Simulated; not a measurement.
# The cost of calculations on Y4N2S3

The system is a crystal of composition Y4N2S3. A relaxation of cell and atoms at the r²SCAN+rVV10 level (9 atoms, 12×12×2 k mesh) took 3.2 min, on 4 threads of an Arm Neoverse V1. Every run below took under ten minutes.

Starting cell: 9 atoms, space group P3m1, edges of 3.824, 3.824 and 14.658 Å, angles of 90°, 90° and 120°, 20.63 Å³ per atom. Relaxation of cell and atoms, computed with an electronic-structure code. Settings: plane waves to 500 eV with PAW; a 12×12×2 k mesh; no spin polarisation. r²SCAN+rVV10 took 3.2 min on 4 threads of an Arm Neoverse V1. Result: relaxed volume 21.51 Å³/atom, no gap.

Starting cell: 9 atoms, space group P3m1, edges of 2.883, 2.883 and 26.549 Å, angles of 90°, 90° and 120°, 21.24 Å³ per atom. Relaxation of cell and atoms, run with an electronic-structure code. Settings: plane waves to 420 eV with PAW; a 9×9×2 k mesh; no spin polarisation. PBEsol took 4.9 min on 4 threads of an Arm Neoverse V1. Result: relaxed volume 20.63 Å³/atom, no gap.

The r²SCAN+rVV10 run was launched with `dft run input.yaml --threads 4 --pin off --max-ram 4608MiB --backend cpu --events-out ev --progress --plain --runs-dir out`.

Each time is the wall time of a single run on a host shared with other jobs, which makes it rough. The times of the program are those of a development build of December 2026. Results belong to these settings; their convergence is not shown here.
